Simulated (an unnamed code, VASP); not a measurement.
Timings for H16SO10: r²SCAN

The system is a disordered cell of composition H16SO10. A relaxation of the atoms at the r²SCAN level (27 atoms, 1×1×1 k mesh) took 3.5 min in the unnamed code, on 1 thread of an Arm Neoverse V2.

Starting cell: 27 atoms, edges of 6.797 Å, angles of 90°, 11.63 Å³ per atom. Relaxation of the atoms, computed with the unnamed code. Settings: plane waves to 500 eV with PAW; a 1×1×1 k mesh; no spin polarisation. r²SCAN took 3.5 min on 1 thread of an Arm Neoverse V2. Result: gap 3.72 eV.

Another structure of this composition: 27 atoms, edges of 6.310 Å, angles of 90°, 9.30 Å³ per atom. Single point with forces and stress, run with VASP 6.6.1. Settings: plane waves to 520 eV with PAW (H, O, S); a 1×1×1 k mesh; no spin polarisation; PBE-D3(BJ), with 1 MPI rank on an Intel Xeon Platinum 8488C (Sapphire Rapids). Result: pressure 0.5 GPa, largest force 0.284 eV/Å.

The r²SCAN run was launched with:
    dft run input.yaml --threads 1 --pin off --max-ram 3072MiB --backend cpu --events-out ev --progress --plain --runs-dir out

Times are wall-clock times, each measured once on a host shared with other jobs, which makes it rough. The unnamed code was a development build of December 2026, and later builds may differ in speed. Gaps lie between the cell's highest filled and lowest empty level on the k mesh. The 1×1×1 mesh is coarse, and a denser one would cost more. Results belong to these settings; their convergence is not shown here.
